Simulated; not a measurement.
# CH5GeNO: results and run times by method

CH5GeNO (SMILES O=C[NH][GeH3]) has 9 atoms, and is taken here as neutral and with spin multiplicity 3, which need not be its ground state. A run at the CCSD(T)/cc-pVDZ level (94 basis functions) took 3.1 min, on 1 thread of an Arm Neoverse V2. Every run below took under five minutes.

Neighbour distances include: Ge–N 1.87 Å, C–O 1.21 Å, C–N 1.35 Å, Ge–H 1.53 to 1.54 Å. Single points, run with an electronic-structure code. Settings: cc-pVDZ (94 functions); unrestricted. Each run used 1 thread of an Arm Neoverse V2.

| Method | Energy (hartree) | Correlation energy (hartree) | Wall time | Notes |
| --- | --- | --- | --- | --- |
| PBE | −2247.37152 | – | 33 s |  |
| SVWN5 | −2243.36914 | – | 17 s |  |
| r²SCAN | −2247.78986 | – | 3.4 min |  |
| HF | −2245.29029 | – | 20 s |  |
| B3LYP | −2247.93306 | – | 88 s |  |
| ωB97M-V | −2247.69785 | – | 3.4 min |  |
| ωB97X | −2247.88504 | – | 1.8 min |  |
| B2PLYP | −2247.30278 | – | 48 s | 12 frozen orbitals |
| MP2 | −2245.83381 | −0.54352 | 25 s | 12 frozen orbitals |
| CCSD(T) | −2245.90303 | −0.61274 | 3.1 min | 12 frozen orbitals |

No ratio to PBE is drawn for the higher levels, because of different settings or searches for a lower state. MP2 gives 89 % of the correlation energy of CCSD(T).

The CCSD(T) run was launched with `dft run job.yaml --threads 1 --pin off --max-ram 2610MiB --events-out events.jsonl --progress --plain --runs-dir runs`.

Each time is the wall time of a single run on a shared host, where other jobs can slow it. The times of the program are those of a development build of December 2026. Unless noted, its times include a search for a lower state from other starts. The results hold for the settings shown, and need not be converged.
